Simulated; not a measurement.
YPt3 at 2 levels of theory: results, times and hardware

The system is a crystal of composition YPt3. A relaxation of cell and atoms at the r²SCAN level (8 atoms, 4×4×4 k mesh) took 37 s, on 1 thread of a virtual AMD Turin (Zen 5). Every run below took under a minute.

Starting cell: 8 atoms, space group Pm-3n, edges of 5.168 Å, angles of 90°, 17.25 Å³ per atom. Relaxations of cell and atoms, computed with an electronic-structure code. Settings: a 4×4×4 k mesh; no spin polarisation.

Method  Basis        Relaxed volume (Å³/atom)  Gap (eV)  Wall time  Hardware
PBE     PAW, 420 eV  18.57                     none      32 s       1 thread, Intel Xeon 6975P-C (Granite Rapids)
r²SCAN  PAW, 500 eV  18.26                     none      37 s       1 thread, virtual AMD Turin (Zen 5)

No cost ratio is given, since the runs differ in hardware and settings.

The r²SCAN run was launched with:
    dft run input.yaml --threads 1 --pin off --max-ram 3072MiB --backend cpu --events-out ev --progress --plain --runs-dir out

Each time is the wall time of a single run on a host shared with other jobs, which makes it rough. The times of the program are those of a development build of December 2026. The results hold for the settings shown, and need not be converged.
